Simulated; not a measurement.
# CHLiNaSe: results and run times by method

CHLiNaSe has 5 atoms, and is taken here with a charge of −1 and with spin multiplicity 1. A run at the r²SCAN-D4/def2-SVPD level (99 basis functions) finished in 5.1 s, on 1 thread of an Arm Neoverse V1. Every run below took under ten seconds.

Neighbour distances include: C–Se 1.80 Å, Li–Se 2.69 Å, Na–C 2.57 Å, Na–Li 2.83 Å. Single points, run with an electronic-structure code. Each run used 1 thread of an Arm Neoverse V1.
- r²SCAN-D4 (def2-SVPD, 99 functions; no search from other starts): 5.1 s; energy −2609.54588 hartree
- HF (STO-3G, 38 functions): 0.48 s; energy −2578.49843 hartree

No ratio is drawn from the two times, since the runs differ in settings.

The r²SCAN-D4/def2-SVPD run was launched with `dft run input.yaml --threads 1 --pin off --max-ram 2610MiB --events-out events.jsonl --progress --plain --runs-dir runs`.

Each time is the wall time of a single run on a shared host, where other jobs can slow it. The program was a development build of December 2026, and later builds may differ in speed. Unless noted, its times include a search for a lower state from other starts. The results hold for the settings shown, and need not be converged.
